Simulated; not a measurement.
# C6H14N2 at 2 levels of theory: results, times and hardware

C6H14N2 has 22 atoms, and is taken here as neutral and with spin multiplicity 3, which need not be its ground state. A run at the PBE0-D4/def2-TZVP level (332 basis functions) needed 96 s, on 4 threads of an Arm Neoverse V1. Every run below took under five minutes.

Neighbour distances: C–N 1.46 Å, C–C 1.52 to 1.54 Å, N–H 1.02 Å, C–H 1.10 to 1.11 Å. Single points, run with an electronic-structure code. Settings: def2-TZVP (332 functions); unrestricted; no search from other starts. Each one ran with 4 threads of an Arm Neoverse V1.

| Method | Energy (hartree) | Wall time | Notes |
| --- | --- | --- | --- |
| PBE-D4 | −346.07262 | 15 s | started from an earlier run |
| PBE0-D4 | −346.09626 | 96 s |  |

No ratio is drawn from the two times, since the runs differ in settings.

The PBE0-D4 run was launched with `dft run in.yaml --threads 4 --pin off --events-out ev --progress --plain --max-ram 4787MiB`.

Times are wall-clock times, each measured once on a host shared with other jobs, which makes it rough. The times of the program are those of a development build of December 2026. Results belong to these settings; their convergence is not shown here.
